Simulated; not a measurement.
# The cost of calculations on Si2NH4ClF2

Si2NH4ClF2 (SMILES N[SiH2][Si](F)(F)Cl) has 10 atoms, and is taken here as neutral and with spin multiplicity 1. A run at the r²SCAN-D4/def2-SVP level (116 basis functions) finished in 2.9 s, on 2 threads of an Arm Neoverse V2.

Neighbour distances include: Si–Cl 2.01 Å, Si–Si 2.28 Å, Si–F 1.61 Å, Si–N 1.72 Å. Single points, computed with an electronic-structure code. Each run used 2 threads of an Arm Neoverse V2.
- r²SCAN-D4 (def2-SVP, 116 functions; no search from other starts): 2.9 s; energy −1295.50057 hartree, HOMO–LUMO gap 5.20 eV
- HF (STO-3G, 46 functions): 0.24 s; energy −1278.05319 hartree

No ratio is drawn from the two times, since the runs differ in settings.

The r²SCAN-D4/def2-SVP run was launched with `dft run input.yaml --threads 2 --pin off --max-ram 4350MiB --events-out events.jsonl --progress --plain --runs-dir runs`.

Each time is the wall time of a single run on a shared host, where other jobs can slow it. The times of the program are those of a development build of December 2026. Unless noted, its times include a search for a lower state from other starts. Results belong to these settings; their convergence is not shown here.
